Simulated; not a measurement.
# Timings for CH2BO: PBE, CCSD(T) and more

CH2BO has 5 atoms, and is taken here with a charge of +1 and with spin multiplicity 1. A run at the CCSD(T)/def2-TZVPP level (121 basis functions) needed 6.0 s, on 2 threads of an Arm Neoverse V1. Every run below took under ten seconds.

Neighbour distances: C–O 1.37 Å, B–O 1.24 Å, C–H 1.11 Å, B–H 1.17 Å. Single points, computed with an electronic-structure code. Settings: def2-TZVPP (121 functions). Each run used 2 threads of an Arm Neoverse V1.

| Method | Energy (hartree) | Correlation energy (hartree) | HOMO–LUMO gap (eV) | Wall time | Notes |
| --- | --- | --- | --- | --- | --- |
| PBE-D4 | −138.80623 | – | – | 0.95 s |  |
| r²SCAN-D4 | −138.89670 | – | – | 2.4 s |  |
| B3LYP-D4 | −138.99239 | – | – | 1.5 s |  |
| PBE0-D4 | −138.81093 | – | 3.83 | 1.3 s |  |
| ωB97M-V | −138.93641 | – | – | 3.4 s |  |
| CCSD(T) | −138.70029 | −0.46692 | – | 6.0 s | 3 frozen orbitals |

On like hardware and at like settings, CCSD(T) took about 1.8 times as long as ωB97M-V.

The CCSD(T) run was launched with `dft run in.yaml --threads 2 --pin off --events-out ev --progress --plain --max-ram 4352MiB`.

Each time is the wall time of a single run on a host shared with other jobs, which makes it rough. The times of the program are those of a development build of December 2026. Unless noted, its times include a search for a lower state from other starts. Results belong to these settings; their convergence is not shown here.
